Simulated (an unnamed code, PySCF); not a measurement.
# The cost of calculations on C3H10Si3

C3H10Si3 (SMILES [SiH3]C1([SiH3])C=C[SiH2]1) has 16 atoms, and is taken here as neutral and with spin multiplicity 1. An NMR calculation at the PBE0/pcSseg-1 level (173 basis functions) finished in PySCF.

Neighbour distances: Si–C 1.88 to 1.95 Å, C–C 1.34 to 1.50 Å, Si–H 1.46 to 1.47 Å, C–H 1.08 Å. Single points, computed with the unnamed code. Each one ran with 4 threads of an Arm Neoverse V1.

| Method | Basis | Energy (hartree) | Wall time | Notes |
| --- | --- | --- | --- | --- |
| r²SCAN-D4 | def2-SVP (146 functions) | −988.24569 | 2.5 s | no search from other starts |
| HF | STO-3G (52 functions) | −974.80976 | 0.22 s |  |

No cost ratio is given, since the runs differ in settings.

Neighbour distances: Si–C 1.88 to 1.95 Å, C–C 1.34 to 1.50 Å, Si–H 1.46 to 1.47 Å, C–H 1.08 Å. NMR calculation with field gradients and fields on a grid, run with PySCF 2.14.0 (with in-house routines). Settings: pcSseg-1 (173 functions); density fitting; PBE0. Result: mean C shielding 81.2 ppm, mean H shielding 26.92 ppm, HOMO–LUMO gap 6.70 eV.

The r²SCAN-D4/def2-SVP run was launched with `dft run input.yaml --threads 4 --pin off --max-ram 7830MiB --events-out events.jsonl --progress --plain --runs-dir runs`.

Times are wall-clock times, each measured once on a shared host, where other jobs can slow it. The unnamed code was a development build of December 2026, and later builds may differ in speed. Unless noted, its times include a search for a lower state from other starts. The results hold for the settings shown, and need not be converged.
